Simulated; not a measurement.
# How long does full CI take for GeO?

GeO has 2 atoms, and is taken here with a charge of +1 and with spin multiplicity 6, which need not be its ground state. A run at the full CI/cc-pVDZ level (41 basis functions) took 67 s, on one NVIDIA H100 GPU and 2 threads of an AMD EPYC 7R13 (Zen 3). Every run below took under five minutes.

No bond of normal length joins Ge and O, which come within 2.42 Å. Single points, computed with an electronic-structure code.

| Method | Basis | Energy (hartree) | Correlation energy (hartree) | Wall time | Hardware | Notes |
| --- | --- | --- | --- | --- | --- | --- |
| PBE | cc-pVTZ (73 functions) | −2151.20347 | – | 2.6 s | 1 thread, Arm Neoverse V2 | unrestricted |
| r²SCAN | cc-pVTZ (73 functions) | −2151.56271 | – | 7.0 s | 1 thread, Arm Neoverse V2 | unrestricted; also forces |
| HF | cc-pVTZ (73 functions) | −2149.77185 | – | 1.5 s | 1 thread, Arm Neoverse V2 | unrestricted |
| B3LYP | cc-pVTZ (73 functions) | −2151.63936 | – | 1.7 s | 1 thread, Arm Neoverse V2 | unrestricted |
| BHLYP | cc-pVTZ (73 functions) | −2151.56330 | – | 2.0 s | 1 thread, Arm Neoverse V2 | unrestricted |
| r²SCANh | cc-pVTZ (73 functions) | −2151.55373 | – | 3.4 s | 1 thread, Arm Neoverse V2 | unrestricted |
| B2PLYP | cc-pVTZ (73 functions) | −2151.14591 | – | 2.7 s | 1 thread, Arm Neoverse V2 | 15 frozen orbitals; unrestricted |
| RPA@PBE | cc-pVTZ (73 functions) | −2150.09389 | −0.36388 | 4.5 s | 1 thread, Arm Neoverse V2 | 15 frozen orbitals; unrestricted |
| CCSD(T) | cc-pVTZ (73 functions) | −2149.96218 | −0.19033 | 12 s | 1 thread, Arm Neoverse V2 | 15 frozen orbitals; unrestricted; also forces |
| CCSDT | def2-SVP (46 functions) | −2149.52246 | −0.14594 | 3.2 s | 1 thread, Arm Neoverse V2 | 15 frozen orbitals; unrestricted; density fitting |
| CCSDT(Q) | cc-pVTZ (73 functions) | −2149.96340 | −0.19155 | 61 s | 1 thread, Arm Neoverse V2 | 15 frozen orbitals; unrestricted |
| CCSDTQ | cc-pVDZ (41 functions) | −2149.82840 | −0.14691 | 26 s | 1 × NVIDIA H100 + 2 threads, AMD EPYC 7R13 (Zen 3) | 15 frozen orbitals; unrestricted |
| full CI | cc-pVDZ (41 functions) | −2149.82735 | – | 67 s | 1 × NVIDIA H100 + 2 threads, AMD EPYC 7R13 (Zen 3) | 15 frozen orbitals; restricted open-shell |

No ratio to PBE/cc-pVTZ is drawn for the higher levels, because of different hardware or settings or searches for a lower state. CCSDT(Q)/cc-pVTZ lies 1.22 millihartree below CCSD(T)/cc-pVTZ.

The full CI/cc-pVDZ run was launched with `dft run in.yaml --threads 2 --pin off --events-out ev --progress --plain --max-ram 49920MiB --backend cuda --devices 0, --max-vram 37GiB`.

Times are wall-clock times, each measured once on a host shared with other jobs, which makes it rough. Other jobs may have used the GPU too. The times of the program are those of a development build of December 2026. Unless noted, its times include a search for a lower state from other starts. The results hold for the settings shown, and need not be converged.
